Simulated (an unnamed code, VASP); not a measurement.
KLiI2: HSE06 and G₀W₀@PBE

The system is a crystal of composition KLiI2. A run at the G₀W₀@PBE level (4 atoms, 4×4×2 k mesh) finished in 7.8 min in the unnamed code, on 2 threads of an AMD EPYC 7R43 (Zen 3).

Cell: 4 atoms, space group P4/mmm, edges of 4.736, 4.736 and 6.691 Å, angles of 90°, 37.51 Å³ per atom. Single point, run with the unnamed code. Settings: plane waves to 420 eV with PAW; a 4×4×2 k mesh; no spin polarisation. G₀W₀@PBE (564 empty bands; screening to 140 eV; contour deformation) took 7.8 min on 2 threads of an AMD EPYC 7R43 (Zen 3). Result: gap 5.35 eV.

The 5.35 eV of G₀W₀@PBE is a quasiparticle gap; its starting point has 3.42 eV.

The cell is the same as above. Single point with forces and stress, computed with VASP 6.6.1. Settings: plane waves to 650 eV with PAW (I, K_sv, Li_sv); a 4×4×2 k mesh; no spin polarisation. HSE06 result: gap 4.39 eV, pressure 0.1 GPa.

The G₀W₀@PBE run was launched with:
    dft run input.yaml --threads 2 --pin off --max-ram 3686MiB --backend cpu --events-out ev --progress --plain --runs-dir out

Each time is the wall time of a single run on a host shared with other jobs, which makes it rough. The unnamed code was a development build of December 2026, and later builds may differ in speed. Gaps are read on the k mesh, which can miss the band edges. The results hold for the settings shown, and need not be converged.
